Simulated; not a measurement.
How long does r²SCAN take for InH3SeOF?

InH3SeOF has 7 atoms, and is taken here with a charge of +1 and with spin multiplicity 1. A run at the r²SCAN-D4/def2-SVP level (101 basis functions) needed 2.3 s, on 2 threads of an Arm Neoverse V1.

Neighbour distances: In–O 2.47 Å, Se–F 1.92 Å, Se–H 1.45 Å, O–H 0.96 Å. No bond of normal length joins HSeF and InH2O, which come within 2.69 Å. Single points, computed with an electronic-structure code. Hardware for each run: 2 threads of an Arm Neoverse V1.

Method     Basis                     Energy (hartree)  Wall time  Notes
r²SCAN-D4  def2-SVP (101 functions)  −2767.88838       2.3 s      no search from other starts; core potential
HF         STO-3G (58 functions)     −8229.86462       0.56 s

No cost ratio is given, since the runs differ in settings.

The r²SCAN-D4/def2-SVP run was launched with:
    dft run input.yaml --threads 2 --pin off --max-ram 4350MiB --events-out events.jsonl --progress --plain --runs-dir runs

Each time is the wall time of a single run on a host shared with other jobs, which makes it rough. The program was a development build of December 2026, and later builds may differ in speed. Unless noted, its times include a search for a lower state from other starts. Results belong to these settings; their convergence is not shown here.
